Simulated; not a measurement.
# AgSnF3 at 2 levels of theory: results, times and hardware

The system is a crystal of composition AgSnF3. A run at the r²SCAN level (10 atoms, 6×6×6 k mesh) took 2.5 min, on 1 thread of an Intel Xeon 6975P-C (Granite Rapids). Every run below took under five minutes.

Cell: 10 atoms, space group R-3c, edges of 6.428 Å, angles of 59°, 18.34 Å³ per atom. Single points, run with an electronic-structure code. Settings: a 6×6×6 k mesh; no spin polarisation. Each run used 1 thread of an Intel Xeon 6975P-C (Granite Rapids).

| Method | Basis | Gap (eV) | Pressure (GPa) | Largest force (eV/Å) | Wall time | Notes |
| --- | --- | --- | --- | --- | --- | --- |
| PBE | PAW, 420 eV | 1.49 | – | – | 15 s | started from an earlier run; also analysis of states |
| r²SCAN | PAW, 500 eV | 1.69 | −2.8 | 0.016 | 2.5 min | also forces, stress, bands on a path, DOS, Bader charges, populations and fields on a grid |

No cost ratio is given, since the runs differ in settings.

The r²SCAN run was launched with `dft run input.yaml --threads 1 --pin off --max-ram 2560MiB --backend cpu --events-out ev --progress --plain --runs-dir out`.

Times are wall-clock times, each measured once on a shared host, where other jobs can slow it. The times of the program are those of a development build of December 2026. Gaps are read on the k mesh, which can miss the band edges. The results hold for the settings shown, and need not be converged.
